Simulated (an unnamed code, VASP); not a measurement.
# VS at 4 levels of theory: results, times and hardware

The system is a crystal of composition VS. A run at the HSE06 level (4 atoms, 5×5×3 k mesh) needed 28 min in VASP, with 1 MPI rank on an Intel Xeon 6975P-C (Granite Rapids).

Cell: 4 atoms, space group P6_3/mmc, edges of 3.340, 3.340 and 5.785 Å, angles of 90°, 90° and 120°, 13.97 Å³ per atom. Single points with forces, stress, populations and fields on a grid, run with VASP 6.6.1. Settings: spin-polarised.
- PBE (plane waves to 520 eV with PAW (S, V_sv); 9×9×5 mesh): 65 s with 1 MPI rank on an Intel Xeon 6975P-C (Granite Rapids); no gap, pressure −3.6 GPa, net moment 0.00 μB
- r²SCAN (plane waves to 520 eV with PAW (S, V_sv); 7×7×4 mesh): 14 min with 1 MPI rank on an Intel Xeon Platinum 8488C (Sapphire Rapids); no gap, pressure −2.5 GPa, net moment 0.10 μB
- HSE06 (plane waves to 450 eV with PAW (S, V_sv); 5×5×3 mesh; PRECFOCK = Fast): 28 min with 1 MPI rank on an Intel Xeon 6975P-C (Granite Rapids); gap 0.39 eV, pressure 11.4 GPa, net moment 4.00 μB

No ratio to PBE is drawn for r²SCAN or HSE06, since the runs differ in hardware or settings. The times of r²SCAN and HSE06 include a first step with PBE, which took 96 s and 13 s.

Starting cell: 4 atoms, space group P6_3/mmc, edges of 3.230, 3.230 and 6.185 Å, angles of 90°, 90° and 120°, 13.97 Å³ per atom. Relaxation at fixed volume, run with the unnamed code. Further output: populations. Settings: plane waves to 500 eV with PAW; an 8×8×4 k mesh; spin-polarised; started from an earlier run; r²SCAN-D3(BJ)-ATM. Result: no gap.

Each step of the HSE06 run was launched with `mpirun -np 1 vasp_std > vasp.out`.

Times are wall-clock times, each measured once on a host shared with other jobs, which makes it rough. The unnamed code was a development build of December 2026. Gaps are read on the k mesh, which can miss the band edges. Some runs may not have reached the lowest state. Results belong to these settings; their convergence is not shown here.
